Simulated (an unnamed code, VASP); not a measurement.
# How long does r²SCAN take for In4Sb3As?

The system is a crystal of composition In4Sb3As. A run at the r²SCAN-D4 level (8 atoms, 8×8×6 k mesh) needed 48 min in VASP, with 1 MPI rank on an AMD EPYC (Zen 5).

Starting cell: 8 atoms, space group Cmm2, edges of 6.785, 6.785 and 6.274 Å, angles of 90°, 90° and 127°, 28.82 Å³ per atom. Relaxation of cell and atoms, computed with the unnamed code. Settings: plane waves to 420 eV with PAW; an 8×8×6 k mesh; no spin polarisation; PBE. Result: relaxed volume 28.95 Å³/atom, no gap.

Another cell: 8 atoms, space group Cmm2, edges of 6.852, 6.852 and 6.228 Å, angles of 90°, 90° and 127.6°, 28.95 Å³ per atom. Single point with forces, stress and fields on a grid, computed with VASP 6.6.1. Settings: plane waves to 550 eV with PAW (As, In_d, Sb); an 8×8×6 k mesh; no spin polarisation. r²SCAN-D4 took 48 min with 1 MPI rank on an AMD EPYC (Zen 5). Result: no gap, pressure −2.1 GPa, largest force 0.181 eV/Å.

The time of r²SCAN-D4 includes a first step with PBE, which took 12 min.

Each step of the r²SCAN-D4 run was launched with `mpirun -np 1 vasp_std > vasp.out`.

Times are wall-clock times, each measured once on a host shared with other jobs, which makes it rough. The unnamed code was a development build of December 2026. Results belong to these settings; their convergence is not shown here.
